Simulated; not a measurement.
What PBE and CCSD(T) cost for CuNH3F

CuNH3F has 6 atoms, and is taken here with a charge of −1 and with spin multiplicity 2. A run at the CCSD(T)/def2-TZVPD level (152 basis functions) finished in 80 s, on 4 threads of an Arm Neoverse V1, building on an earlier run.

Neighbour distances: Cu–F 1.77 Å, Cu–N 1.91 Å, N–H 1.03 Å. Single points, computed with an electronic-structure code. Settings: def2-TZVPD (152 functions); unrestricted. Each run used 4 threads of an Arm Neoverse V1.

Method     Energy (hartree)  Correlation energy (hartree)  Wall time  Notes
PBE-D4     −1796.66020       –                             2.1 s      no search from other starts; started from an earlier run
r²SCAN-D4  −1796.97299       –                             5.0 s      no search from other starts; started from an earlier run
PBE0-D4    −1796.64820       –                             3.4 s
CCSD(T)    −1795.59322       −0.94008                      80 s       11 frozen orbitals; no search from other starts; started from an earlier run

No ratio to PBE-D4 is drawn for r²SCAN-D4, PBE0-D4 or CCSD(T), because of different settings or a start from an earlier run. The highest filled level lies above zero in at least one run, where the extra charge is then held only by the finite basis.

The CCSD(T) run was launched with:
    dft run in.yaml --threads 4 --pin off --events-out ev --progress --plain --max-ram 3916MiB

Times are wall-clock times, each measured once on a host shared with other jobs, which makes it rough. The program was a development build of December 2026, and later builds may differ in speed. Unless noted, its times include a search for a lower state from other starts. The results hold for the settings shown, and need not be converged.
